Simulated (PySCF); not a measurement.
# Timings for CH4Cl2NOV: r²SCAN, CCSD and more

CH4Cl2NOV (SMILES C[N]=[V]([OH])([Cl])[Cl]) has 10 atoms, and is taken here as neutral and with spin multiplicity 1. A run at the CCSD/6-31G* level (120 basis functions) needed 2.6 min in PySCF, on 1 thread of an Intel Xeon at 2.7 GHz. Every run below took under five minutes.

Neighbour distances include: V–Cl 2.16 Å, V–O 1.75 Å, V–N 1.59 Å, C–N 1.41 Å. Single points, run with PySCF 2.14.0. Each one ran with 1 thread of an Intel Xeon at 2.7 GHz.

| Method | Basis | Energy (hartree) | Correlation energy (hartree) | HOMO–LUMO gap (eV) | Dipole (D) | Wall time | Notes |
| --- | --- | --- | --- | --- | --- | --- | --- |
| r²SCAN | 3-21G (88 functions) | −2024.86774 | – | 3.36 | 6.11 | 71 s | also forces |
| HF | def2-SVP (129 functions) | −2030.84917 | – | 12.09 | 5.71 | 51 s | also forces |
| PBE0 | def2-SVP (129 functions) | −2033.80635 | – | 5.14 | 4.86 | 2.0 min | also forces |
| MP2 | def2-SVPD (183 functions) | −2032.24420 | −1.35973 | – | – | 4.8 min | 18 frozen orbitals; also forces |
| CCSD | 6-31G* (120 functions) | −2032.46422 | −1.18883 | – | – | 2.6 min | 18 frozen orbitals |

With matching settings and hardware, PBE0/def2-SVP took about 2.4 times as long as HF/def2-SVP. No ratio to HF/def2-SVP is drawn for MP2/def2-SVPD or CCSD/6-31G*, since the runs differ in settings.

The CCSD/6-31G* run was launched with `OMP_NUM_THREADS=1 python job.py`.

Each time is the wall time of a single run on a shared host, where other jobs can slow it. The results hold for the settings shown, and need not be converged.
